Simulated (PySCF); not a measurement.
# C8H16GeO at 2 levels of theory: results, times and hardware

C8H16GeO (SMILES [GeH3][O]C12CCCC1CCC2) has 26 atoms, and is taken here as neutral and with spin multiplicity 1. An NMR calculation at the PBE0/pcSseg-1 level (274 basis functions) needed 3.3 min in PySCF, on 1 thread of an AMD EPYC. Every run below took under ten minutes.

Neighbour distances include: Ge–O 1.78 Å, C–O 1.42 Å, C–C 1.52 to 1.56 Å, Ge–H 1.53 to 1.54 Å. NMR calculations, computed with PySCF 2.14.0 (with in-house routines). Settings: pcSseg-1 (274 functions); density fitting. Hardware for each run: 1 thread of an AMD EPYC.

| Method | Mean C shielding (ppm) | Mean H shielding (ppm) | HOMO–LUMO gap (eV) | Wall time | Notes |
| --- | --- | --- | --- | --- | --- |
| PBE0 | 139.5 | 29.10 | 8.17 | 3.3 min | also field gradients |
| ωB97X-D | 139.9 | 29.25 | 11.81 | 4.8 min |  |

No ratio is drawn from the two times, since the runs differ in settings.

Each time is the wall time of a single run on a host shared with other jobs, which makes it rough. The results hold for the settings shown, and need not be converged.
